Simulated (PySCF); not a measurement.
The cost of calculations on C7H11N

C7H11N (SMILES CC#CC1CN1CC) has 19 atoms, and is taken here as neutral and with spin multiplicity 1. An NMR calculation at the PBE0/pcSseg-1 level (191 basis functions) took 13 s in PySCF, on 1 thread of an Intel Xeon 6975P-C (Granite Rapids).

Neighbour distances: C–N 1.44 to 1.45 Å, C–C 1.20 to 1.52 Å, C–H 1.08 to 1.10 Å. NMR calculations, computed with PySCF 2.14.0 (with in-house routines). Settings: pcSseg-1 (191 functions); density fitting. Each run used 1 thread of an Intel Xeon 6975P-C (Granite Rapids).

Method  Mean C shielding (ppm)  Mean H shielding (ppm)  HOMO–LUMO gap (eV)  Wall time
PBE0    143.3                   29.87                   7.52                13 s
WP04    131.9                   30.18                   6.57                38 s

No cost ratio is given, since the runs differ in settings.

Each time is the wall time of a single run on a host shared with other jobs, which makes it rough. Results belong to these settings; their convergence is not shown here.
